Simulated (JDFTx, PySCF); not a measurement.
# How long does G₀W₀@PBE0 take for CH5AlO?

The system is CH5AlO in a periodic box. A run at the G₀W₀@PBE0 level (8 atoms, 1×1×1 k mesh) finished in 20 s in PySCF, on 2 threads of an Intel Xeon Platinum 8488C (Sapphire Rapids), building on an earlier run.

Cell: 8 atoms, edges of 13.000, 14.000 and 12.000 Å, angles of 90°. Single points, run with PySCF 2.14.0. Settings: Gaussian basis cc-pvdz (all-electron); a 1×1×1 k mesh; no spin polarisation; integrals read from an earlier run. Each one ran with 2 threads of an Intel Xeon Platinum 8488C (Sapphire Rapids).

| Method | Gap (eV) | Correlation energy (eV/atom) | Wall time | Notes |
| --- | --- | --- | --- | --- |
| RPA@PBE | – | −2.267 | 27 s | 7 frozen bands; time includes a second solve with a finite-size correction |
| G₀W₀@PBE0 | 11.51 | – | 20 s | 7 frozen bands |

No cost ratio is given, because of a start from an earlier run. The 11.51 eV of G₀W₀@PBE0 is a quasiparticle gap; its starting point has 7.53 eV.

The cell is the same as above. Single point with forces, run with JDFTx 1.7.0 (patched build). Settings: plane waves to 1143 eV with PseudoDojo-SR-PBE-0.5-standard with smoothed tails; a 1×1×1 k mesh; no spin polarisation. PBE result: gap 5.39 eV, largest force 0.303 eV/Å.

The G₀W₀@PBE0 run was launched with `OMP_NUM_THREADS=2 python -u run.py > log`.

Times are wall-clock times, each measured once on a host shared with other jobs, which makes it rough. Gaps lie between the cell's highest filled and lowest empty level on the k mesh. Results belong to these settings; their convergence is not shown here.
